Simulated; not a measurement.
# C2H4Ca: results and run times by method

C2H4Ca (SMILES [CH2]1[CH2][Ca]1) has 7 atoms, and is taken here as neutral and with spin multiplicity 3, which need not be its ground state. A run at the CCSD(T)/def2-TZVPP level (154 basis functions) needed 6.2 min, on 1 thread of an Intel Xeon Platinum 8375C (Ice Lake). Every run below took under ten minutes.

Neighbour distances: Ca–C 2.50 Å, C–C 1.42 Å, C–H 1.10 Å. Single points, computed with an electronic-structure code. Settings: unrestricted. Each one ran with 1 thread of an Intel Xeon Platinum 8375C (Ice Lake).
- PBE0 (def2-TZVPD, 146 functions; also forces): 8.1 s; energy −755.88320 hartree, dipole 1.08 D
- CCSD(T) (def2-TZVPP, 154 functions; 7 frozen orbitals): 6.2 min; energy −755.38357 hartree, correlation energy −0.59469 hartree

No cost ratio is given, since the runs differ in settings.

The CCSD(T)/def2-TZVPP run was launched with `dft run input.yaml --threads 1 --pin off --max-ram 2610MiB --events-out events.jsonl --progress --plain --runs-dir runs`.

Times are wall-clock times, each measured once on a host shared with other jobs, which makes it rough. The program was a development build of December 2026, and later builds may differ in speed. Unless noted, its times include a search for a lower state from other starts. The results hold for the settings shown, and need not be converged.
